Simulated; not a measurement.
# B6F3 at 3 levels of theory: results, times and hardware

B6F3 has 9 atoms, and is taken here with a charge of −1 and with spin multiplicity 3, which need not be its ground state. A run at the PBE0-D4/def2-TZVPD level (342 basis functions) needed 25 s, on 4 threads of an Arm Neoverse V2. Every run below took under five minutes.

Neighbour distances: B–F 1.30 to 1.33 Å, B–B 1.54 to 2.04 Å. Single points, computed with an electronic-structure code. Settings: def2-TZVPD (342 functions); unrestricted; no search from other starts. Each one ran with 4 threads of an Arm Neoverse V2.
- PBE-D4 (started from an earlier run): 8.5 s; energy −448.36111 hartree
- B97M-V (started from an earlier run): 65 s; energy −448.83637 hartree
- PBE0-D4: 25 s; energy −448.37312 hartree

No ratio to PBE-D4 is drawn for B97M-V or PBE0-D4, because of different settings or a start from an earlier run. The highest filled level lies above zero in at least one run, where the extra charge is then held only by the finite basis.

The PBE0-D4 run was launched with `dft run in.yaml --threads 4 --pin off --events-out ev --progress --plain --max-ram 4787MiB`.

Times are wall-clock times, each measured once on a shared host, where other jobs can slow it. The program was a development build of December 2026, and later builds may differ in speed. Results belong to these settings; their convergence is not shown here.
